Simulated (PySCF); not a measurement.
# The cost of calculations on PmH2

PmH2 has 3 atoms, and is taken here with a charge of +1 and with spin multiplicity 1. A run at the r²SCAN level (43 basis functions) took 1.1 s in PySCF, on 2 threads of an Arm Neoverse V1, building on an earlier run. Every run below took under ten seconds.

Neighbour distances: Pm–H 1.96 Å. Single points with forces, run with PySCF 2.14.0. Settings: Pm lcecp-1-SVP with ECP50, H def2-SVP (43 functions); density fitting; 4 f electrons in the core, outside the multiplicity; started from an earlier run. Hardware for each run: 2 threads of an Arm Neoverse V1.
- M06-L: 1.2 s; energy −34.99556 hartree, HOMO–LUMO gap 3.92 eV
- r²SCAN: 1.1 s; energy −34.99778 hartree, HOMO–LUMO gap 3.81 eV

No ratio is drawn from the two times, because of a start from an earlier run.

The r²SCAN run was launched with `OMP_NUM_THREADS=2 python run.py`.

Each time is the wall time of a single run on a shared host, where other jobs can slow it. Results belong to these settings; their convergence is not shown here.
